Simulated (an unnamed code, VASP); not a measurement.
What PBE cost for CaAg2Ge2

The system is a crystal of composition CaAg2Ge2.

Starting cell: 5 atoms, space group I4/mmm, edges of 6.264 Å, angles of 139.6°, 139.6° and 58.5°, 20.49 Å³ per atom. Relaxations of cell and atoms, computed with the unnamed code. Settings: a 12×12×12 k mesh; no spin polarisation.

Method  Basis        Relaxed volume (Å³/atom)  Gap (eV)  Wall time  Hardware                                                Notes
PBE     PAW, 420 eV  20.98                     none      3.3 min    1 thread, Intel Xeon at 2.5 GHz (Skylake/Cascade Lake)
PBEsol  PAW, 420 eV  19.84                     none      3.6 min    1 thread, Intel Xeon Platinum 8259CL (Cascade Lake)     also fields on a grid
r²SCAN  PAW, 500 eV  20.37                     none      6.2 min    1 thread, Arm Neoverse V2                               also fields on a grid

No ratio to PBE is drawn for r²SCAN, since the runs differ in hardware and settings.

Another cell: 5 atoms, space group I4/mmm, edges of 4.390, 4.390 and 6.351 Å, angles of 69.8°, 69.8° and 90°, 21.36 Å³ per atom. Single point with forces, stress and fields on a grid, computed with VASP 6.6.1. Settings: plane waves to 410 eV with PAW (Ag, Ca_sv, Ge_d); a 3×3×3 k mesh; no spin polarisation; HSE06. Result: no gap, pressure −2.1 GPa, largest force 0.236 eV/Å.

Each step of the HSE06 run was launched with:
    mpirun -np 1 vasp_std > vasp.out

Times are wall-clock times, each measured once on a host shared with other jobs, which makes it rough. The unnamed code was a development build of December 2026, and later builds may differ in speed. The 3×3×3 mesh is coarse. Results belong to these settings; their convergence is not shown here.
